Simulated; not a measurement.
Timings for K2ClF: BLYP, MP2 and more

K2ClF (SMILES FCl.[K][K]) has 4 atoms, and is taken here as neutral and with spin multiplicity 1. A run at the MP2/def2-TZVPD level (158 basis functions) needed 37 s, on 1 thread of an Intel Xeon at 2.5 GHz (Skylake/Cascade Lake). Every run below took under five minutes.

Neighbour distances: K–K 3.39 Å, Cl–F 1.68 Å. No bond of normal length joins ClF and K2, which come within 4.27 Å. Single points, run with an electronic-structure code. Settings: def2-TZVPD (158 functions). Each one ran with 1 thread of an Intel Xeon at 2.5 GHz (Skylake/Cascade Lake).

Method      Energy (hartree)  Correlation energy (hartree)  Wall time  Notes
BLYP        −1759.86793       –                             24 s
revPBE0-D4  −1759.56980       –                             37 s
ωB97X       −1759.81966       –                             87 s
ωB97X-V     −1759.56967       –                             1.9 min
B2PLYP      −1759.37392       –                             31 s       16 frozen orbitals
MP2         −1757.97998       −0.78990                      37 s       16 frozen orbitals

No ratio to BLYP is drawn for the higher levels, because of searches for a lower state.

The MP2 run was launched with:
    dft run job.yaml --threads 1 --pin off --max-ram 2610MiB --events-out events.jsonl --progress --plain --runs-dir runs

Each time is the wall time of a single run on a shared host, where other jobs can slow it. The times of the program are those of a development build of December 2026. Unless noted, its times include a search for a lower state from other starts. Results belong to these settings; their convergence is not shown here.
